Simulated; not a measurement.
# BeAsH2: results and run times by method

BeAsH2 has 4 atoms, and is taken here as neutral and with spin multiplicity 2. A run at the CCSD(T)/def2-QZVPP level (185 basis functions) took 7.9 min, on 1 thread of an Arm Neoverse V1.

Neighbour distances: Be–As 2.18 Å, As–H 1.53 Å. Single points, run with an electronic-structure code. Settings: def2-QZVPP (185 functions). Each run used 1 thread of an Arm Neoverse V1.

| Method | Energy (hartree) | Correlation energy (hartree) | Wall time | Notes |
| --- | --- | --- | --- | --- |
| BLYP | −2251.85109 | – | 5.5 s | unrestricted |
| PBE | −2251.43960 | – | 4.9 s | unrestricted |
| B97M-V | −2251.41109 | – | 20 s | unrestricted |
| r²SCAN | −2251.79083 | – | 13 s | unrestricted |
| HF | −2250.00344 | – | 5.0 s | unrestricted |
| B3LYP | −2251.86308 | – | 7.0 s | unrestricted |
| PBE0 | −2251.50990 | – | 7.0 s | unrestricted |
| ωB97M-V | −2251.66051 | – | 25 s | unrestricted |
| B2PLYP | −2251.37455 | – | 13 s | 15 frozen orbitals; unrestricted |
| CCSD(T) | −2250.21718 | −0.21443 | 7.9 min | 15 frozen orbitals; restricted open-shell |

No ratio to PBE is drawn for the higher levels, because of different settings or searches for a lower state.

The CCSD(T) run was launched with `dft run in.yaml --threads 1 --pin off --events-out ev --progress --plain --max-ram 2393MiB`.

Each time is the wall time of a single run on a host shared with other jobs, which makes it rough. The program was a development build of December 2026, and later builds may differ in speed. Unless noted, its times include a search for a lower state from other starts. The results hold for the settings shown, and need not be converged.
